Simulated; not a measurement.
# The cost of calculations on C2H7BFGaS

C2H7BFGaS has 13 atoms, and is taken here as neutral and with spin multiplicity 1. A run at the CCSD(T)/def2-TZVPP level (312 basis functions) finished in 16 s, on one NVIDIA H100 GPU and 2 threads of an AMD EPYC 7R13 (Zen 3). Every run below took under a minute.

Neighbour distances include: Ga–S 2.75 Å, Ga–C 2.00 Å, C–S 1.86 Å, B–S 1.77 Å. Single points, computed with an electronic-structure code. Each run used one NVIDIA H100 GPU and 2 threads of an AMD EPYC 7R13 (Zen 3).

| Method | Basis | Energy (hartree) | Correlation energy (hartree) | HOMO–LUMO gap (eV) | Dipole (D) | Wall time | Notes |
| --- | --- | --- | --- | --- | --- | --- | --- |
| LDA | def2-TZVPP (312 functions) | −2522.16639 | – | 3.52 | – | 2.0 s |  |
| BLYP-D4 | def2-TZVPP (312 functions) | −2528.26305 | – | 3.68 | – | 3.1 s |  |
| B97M-V | def2-TZVPP (312 functions) | −2527.75194 | – | 4.16 | – | 3.7 s |  |
| r²SCAN-D4 | def2-TZVPP (312 functions) | −2528.09925 | – | 4.11 | 1.74 | 4.1 s | also forces |
| HSE06-D4 | def2-TZVPP (312 functions) | −2527.60775 | – | 4.92 | – | 2.0 s |  |
| PBE0-D4 | def2-TZVPP (312 functions) | −2527.62731 | – | 5.69 | – | 2.6 s |  |
| r²SCANh-D4 | def2-TZVPP (312 functions) | −2528.07689 | – | 4.87 | – | 2.2 s |  |
| PBE-QIDH | def2-TZVPP (312 functions) | −2527.16624 | – | – | – | 5.0 s | 18 frozen orbitals |
| MP2 | def2-QZVPP (597 functions) | −2526.26682 | −1.42578 | – | – | 8.5 s | 18 frozen orbitals |
| RPA@PBE | def2-TZVPP (312 functions) | −2526.50195 | −1.81471 | – | – | 2.8 s | 18 frozen orbitals |
| CCSD | def2-TZVPP (312 functions) | −2525.79125 | −1.01084 | – | – | 3.1 s | 23 frozen orbitals |
| CCSD(T) | def2-TZVPP (312 functions) | −2525.98405 | −1.20364 | – | – | 16 s | 18 frozen orbitals |

No ratio to LDA/def2-TZVPP is drawn for the higher levels, because of different settings or a GPU on a shared host.

The CCSD(T)/def2-TZVPP run was launched with `dft run in.yaml --threads 2 --pin off --events-out ev --progress --plain --max-ram 22528MiB --backend cuda --devices 0, --max-vram 18GiB`.

Times are wall-clock times, each measured once on a host shared with other jobs, which makes it rough. Other jobs may have used the GPU too. The times of the program are those of a development build of December 2026. Unless noted, its times include a search for a lower state from other starts. The results hold for the settings shown, and need not be converged.
